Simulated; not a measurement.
# C4H2BrN3: results and run times by method

C4H2BrN3 (SMILES N#Cc1[nH]ncc1Br) has 10 atoms, and is taken here as neutral and with spin multiplicity 1. A run at the CCSD(T)/def2-SVP level (140 basis functions) took 71 s, on 2 threads of an Arm Neoverse V2. Every run below took under five minutes.

Neighbour distances include: C–Br 1.85 Å, N–N 1.32 Å, C–N 1.16 to 1.36 Å, C–C 1.39 to 1.42 Å. Single points, computed with an electronic-structure code. Each run used 2 threads of an Arm Neoverse V2.

| Method | Basis | Energy (hartree) | Correlation energy (hartree) | Wall time | Notes |
| --- | --- | --- | --- | --- | --- |
| MP2 | def2-TZVPP (293 functions) | −2889.94489 | −1.48197 | 19 s | 16 frozen orbitals |
| CCSD(T) | def2-SVP (140 functions) | −2889.07213 | −1.28613 | 71 s | 16 frozen orbitals |

No ratio is drawn from the two times, since the runs differ in settings.

Another geometry was used too. Neighbour distances include: C–Br 1.87 Å, N–N 1.32 Å, C–N 1.15 to 1.36 Å, C–C 1.39 to 1.40 Å. Single point, computed with an electronic-structure code. Settings: def2-SVP (140 functions); no search from other starts. r²SCAN-D4 took 3.6 s on 2 threads of an Arm Neoverse V2. Result: energy −2891.26482 hartree, HOMO–LUMO gap 4.39 eV.

The CCSD(T)/def2-SVP run was launched with `dft run input.yaml --threads 2 --pin off --max-ram 5220MiB --events-out events.jsonl --progress --plain --runs-dir runs`.

Times are wall-clock times, each measured once on a host shared with other jobs, which makes it rough. The program was a development build of December 2026, and later builds may differ in speed. Unless noted, its times include a search for a lower state from other starts. Results belong to these settings; their convergence is not shown here.
